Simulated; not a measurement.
Timings for C2H10AsGa: SVWN5 and PBE0

C2H10AsGa (SMILES [CH3][GaH-]([CH3])[AsH3+]) has 14 atoms, and is taken here as neutral and with spin multiplicity 3, which need not be its ground state. A run at the PBE0/def2-SVPD level (196 basis functions) took 3.5 min, on 2 threads of an Arm Neoverse V1. Every run below took under five minutes.

Neighbour distances include: Ga–As 2.71 Å, Ga–C 1.99 Å, As–H 1.51 Å, Ga–H 1.59 Å. Single point, run with an electronic-structure code. Settings: def2-SVPD (196 functions); unrestricted. PBE0 took 3.5 min on 2 threads of an Arm Neoverse V1. Result: energy −4241.51572 hartree.

Another geometry was used too. Neighbour distances include: Ga–As 2.74 Å, Ga–C 1.99 Å, As–H 1.51 Å, Ga–H 1.58 Å. Single point with forces, run with an electronic-structure code. Settings: aug-pcseg-2 (440 functions); restricted open-shell. SVWN5 took 3.2 min on 4 threads of an Arm Neoverse V2. Result: energy −4235.78533 hartree, dipole 2.92 D.

The PBE0/def2-SVPD run was launched with:
    dft run input.yaml --threads 2 --pin off --max-ram 6090MiB --events-out events.jsonl --progress --plain --runs-dir runs

Times are wall-clock times, each measured once on a shared host, where other jobs can slow it. The times of the program are those of a development build of December 2026. Unless noted, its times include a search for a lower state from other starts. Results belong to these settings; their convergence is not shown here.
